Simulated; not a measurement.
# AlSiNH3: results and run times by method

AlSiNH3 has 6 atoms, and is taken here with a charge of +1 and with spin multiplicity 3, which need not be its ground state. A run at the r²SCAN-D4/def2-SVP level (65 basis functions) took 7.8 s, on 1 thread of an AMD EPYC (Zen 3). Every run below took under ten seconds.

Neighbour distances: Al–Si 2.46 Å, Al–N 1.78 Å, Al–H 1.54 Å, N–H 1.02 Å. Single points, run with an electronic-structure code. Settings: unrestricted. Hardware for each run: 1 thread of an AMD EPYC (Zen 3).

| Method | Basis | Energy (hartree) | Wall time | Notes |
| --- | --- | --- | --- | --- |
| r²SCAN-D4 | def2-SVP (65 functions) | −587.83467 | 7.8 s | no search from other starts |
| HF | STO-3G (26 functions) | −579.88238 | 2.9 s |  |

No ratio is drawn from the two times, since the runs differ in settings. A busy host probably lengthened the run of HF/STO-3G.

The r²SCAN-D4/def2-SVP run was launched with `dft run input.yaml --threads 1 --pin off --max-ram 2610MiB --events-out events.jsonl --progress --plain --runs-dir runs`.

Each time is the wall time of a single run on a host shared with other jobs, which makes it rough. The times of the program are those of a development build of December 2026. Unless noted, its times include a search for a lower state from other starts. Results belong to these settings; their convergence is not shown here.
